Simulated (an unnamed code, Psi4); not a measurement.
# How long does CCSD(T) take for BH2SO?

BH2SO (SMILES O[B]S) has 5 atoms, and is taken here as neutral and with spin multiplicity 4, which need not be its ground state. A run at the CCSD(T)/aug-cc-pVDZ level (91 basis functions) finished in 51 s in the unnamed code, on 1 thread of an Arm Neoverse V2. Every run below took under five minutes.

Neighbour distances: B–S 1.79 Å, B–O 1.33 Å, S–H 1.36 Å, O–H 0.97 Å. Single points, run with the unnamed code. Settings: unrestricted.

| Method | Basis | Energy (hartree) | Correlation energy (hartree) | Wall time | Hardware | Notes |
| --- | --- | --- | --- | --- | --- | --- |
| BLYP | STO-3G (21 functions) | −493.33816 | – | 2.8 s | 1 thread, Arm Neoverse V1 |  |
| PBE | STO-3G (21 functions) | −493.11780 | – | 2.8 s | 1 thread, Arm Neoverse V1 |  |
| r²SCAN | STO-3G (21 functions) | −493.37281 | – | 7.2 s | 1 thread, Arm Neoverse V1 |  |
| HF | STO-3G (21 functions) | −492.30731 | – | 0.20 s | 1 thread, Arm Neoverse V1 |  |
| B3LYP | STO-3G (21 functions) | −493.41488 | – | 2.0 s | 1 thread, Arm Neoverse V1 |  |
| HSE06 | STO-3G (21 functions) | −493.17475 | – | 2.5 s | 1 thread, Arm Neoverse V1 |  |
| ωB97M-V | STO-3G (21 functions) | −493.42711 | – | 31 s | 1 thread, Arm Neoverse V1 |  |
| B2PLYP | STO-3G (21 functions) | −493.10331 | – | 2.9 s | 1 thread, Arm Neoverse V1 | 7 frozen orbitals |
| MP2 | STO-3G (21 functions) | −492.37663 | −0.06932 | 0.32 s | 1 thread, Arm Neoverse V1 | 7 frozen orbitals |
| RPA@PBE | STO-3G (21 functions) | −492.49214 | −0.22695 | 4.2 s | 1 thread, Arm Neoverse V1 | 7 frozen orbitals |
| CCSD(T) | STO-3G (21 functions) | −492.40730 | −0.09999 | 0.52 s | 1 thread, Arm Neoverse V1 | 7 frozen orbitals |
| CCSD(T) | aug-cc-pVDZ (91 functions) | −498.50711 | −0.42420 | 51 s | 1 thread, Arm Neoverse V2 | 7 frozen orbitals |
| CCSDT | STO-3G (21 functions) | −492.40804 | −0.10073 | 1.7 s | 1 thread, Arm Neoverse V1 | 7 frozen orbitals |
| CCSDT(Q) | STO-3G (21 functions) | −492.40802 | −0.10072 | 2.1 s | 1 thread, Arm Neoverse V1 | 7 frozen orbitals |
| CCSDTQ | STO-3G (21 functions) | −492.40793 | −0.10062 | 1.7 min | 1 thread, Arm Neoverse V1 | 7 frozen orbitals |
| full CI | STO-3G (21 functions) | −492.40790 | – | 68 s | 1 thread, Arm Neoverse V1 | 7 frozen orbitals |

No ratio to PBE/STO-3G is drawn for the higher levels, because of different hardware or settings or searches for a lower state. CCSDTQ/STO-3G lies 0.63 millihartree below CCSD(T)/STO-3G. The T1 diagnostic reaches 0.047, so coupled cluster is less dependable here than usual.

The geometry is the same as above. Single points, computed with Psi4 1.11. Settings: aug-cc-pVDZ (91 functions); unrestricted.

| Method | Energy (hartree) | Correlation energy (hartree) | Dipole (D) | Notes |
| --- | --- | --- | --- | --- |
| HF | −498.08290 | – | 5.23 | also forces |
| MP2 | −498.46176 | −0.37886 | – | 7 frozen orbitals |
| MP3 | −498.48576 | −0.40286 | – | 7 frozen orbitals |
| CCSD | −498.49405 | −0.41114 | – | 7 frozen orbitals |

MP2 gives 92 % of the correlation energy of CCSD.

The CCSD(T)/aug-cc-pVDZ run was launched with `dft run job.yaml --threads 1 --pin off --max-ram 2610MiB --events-out events.jsonl --progress --plain --runs-dir runs`.

Times are wall-clock times, each measured once on a host shared with other jobs, which makes it rough. The unnamed code was a development build of December 2026, and later builds may differ in speed. Unless noted, its times include a search for a lower state from other starts. The results hold for the settings shown, and need not be converged.
